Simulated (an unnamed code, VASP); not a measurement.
The cost of calculations on CuAlSe2

The system is a crystal of composition CuAlSe2. A run at the r²SCAN+U level (8 atoms, 5×5×5 k mesh) finished in 6.8 min in VASP, with 1 MPI rank on an Intel Xeon Platinum 8488C (Sapphire Rapids).

Starting cell: 8 atoms, space group I-42d, edges of 5.586, 5.586 and 6.716 Å, angles of 65.4°, 65.4° and 90°, 21.19 Å³ per atom. Relaxation of cell and atoms, run with the unnamed code. Settings: plane waves to 420 eV with PAW; a 4×4×4 k mesh; no spin polarisation; PBE. Result: relaxed volume 22.24 Å³/atom, gap 0.84 eV.

Another cell: 8 atoms, space group I-42d, edges of 5.593, 5.593 and 6.723 Å, angles of 65.4°, 65.4° and 90°, 21.26 Å³ per atom. Single point with forces, stress and fields on a grid, computed with VASP 6.6.1. Settings: plane waves to 660 eV with PAW (Al, Cu, Se); a 5×5×5 k mesh; no spin polarisation. r²SCAN+U (U = 6.83 eV on Cu) took 6.8 min with 1 MPI rank on an Intel Xeon Platinum 8488C (Sapphire Rapids). Result: gap 2.48 eV, pressure 2.0 GPa, largest force 0.290 eV/Å.

The time of r²SCAN+U includes a first step with PBE, which took 1.8 min.

Each step of the r²SCAN+U run was launched with:
    mpirun -np 1 vasp_std > vasp.out

Times are wall-clock times, each measured once on a host shared with other jobs, which makes it rough. Gaps are read on the k mesh, which can miss the band edges. The results hold for the settings shown, and need not be converged.
